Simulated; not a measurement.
# How long does CCSD(T) take for GeH5S?

GeH5S has 7 atoms, and is taken here with a charge of +1 and with spin multiplicity 1. A run at the CCSD(T)/def2-TZVPP level (160 basis functions) finished in 50 s, on 2 threads of an AMD EPYC. Every run below took under a minute.

Neighbour distances: Ge–H 1.56 Å, S–H 1.35 to 1.38 Å. No bond of normal length joins H3S and GeH2, which come within 3.28 Å. Single points, run with an electronic-structure code. Settings: def2-TZVPP (160 functions). Each one ran with 2 threads of an AMD EPYC.
- PBE-D4: 2.9 s; energy −2477.35289 hartree
- r²SCAN-D4: 6.0 s; energy −2477.79991 hartree
- B3LYP-D4: 4.5 s; energy −2477.92448 hartree
- PBE0-D4: 4.3 s; energy −2477.43980 hartree, HOMO–LUMO gap 4.03 eV
- ωB97M-V: 13 s; energy −2477.68537 hartree
- CCSD(T) (14 frozen orbitals): 50 s; energy −2475.96656 hartree, correlation energy −0.49009 hartree

With matching settings and hardware, r²SCAN-D4 took about 2.1 times as long as PBE-D4, ωB97M-V about 4.5 times and CCSD(T) about 17 times.

The CCSD(T) run was launched with `dft run in.yaml --threads 2 --pin off --events-out ev --progress --plain --max-ram 4352MiB`.

Each time is the wall time of a single run on a shared host, where other jobs can slow it. The program was a development build of December 2026, and later builds may differ in speed. Unless noted, its times include a search for a lower state from other starts. Results belong to these settings; their convergence is not shown here.
